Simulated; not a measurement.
# C6H8B2: results and run times by method

C6H8B2 (SMILES Bc1ccccc1B) has 16 atoms, and is taken here as neutral and with spin multiplicity 1. A run at the CCSD(T)/def2-SVP level (152 basis functions) needed 20 s, on 2 threads of an Intel Xeon 6975P-C (Granite Rapids). Every run below took under a minute.

Neighbour distances: C–C 1.40 to 1.44 Å, B–C 1.55 Å, C–H 1.09 Å, B–H 1.20 to 1.21 Å. Single points, run with an electronic-structure code. Hardware for each run: 2 threads of an Intel Xeon 6975P-C (Granite Rapids).

| Method | Basis | Energy (hartree) | Correlation energy (hartree) | Wall time | Notes |
| --- | --- | --- | --- | --- | --- |
| MP2 | def2-TZVPP (360 functions) | −282.44029 | −1.13719 | 13 s | 8 frozen orbitals |
| CCSD(T) | def2-SVP (152 functions) | −282.04315 | −1.04190 | 20 s | 8 frozen orbitals |

No cost ratio is given, since the runs differ in settings.

Another geometry was used too. Neighbour distances: C–C 1.38 to 1.42 Å, B–C 1.55 Å, C–H 1.08 Å, B–H 1.16 to 1.17 Å. Single point, computed with an electronic-structure code. Settings: def2-SVP (152 functions); no search from other starts. r²SCAN-D4 took 1.9 s on 2 threads of an Intel Xeon 6975P-C (Granite Rapids). Result: energy −282.72100 hartree, HOMO–LUMO gap 3.88 eV.

The CCSD(T)/def2-SVP run was launched with `dft run input.yaml --threads 2 --pin off --max-ram 5220MiB --events-out events.jsonl --progress --plain --runs-dir runs`.

Each time is the wall time of a single run on a host shared with other jobs, which makes it rough. The program was a development build of December 2026, and later builds may differ in speed. Unless noted, its times include a search for a lower state from other starts. Results belong to these settings; their convergence is not shown here.
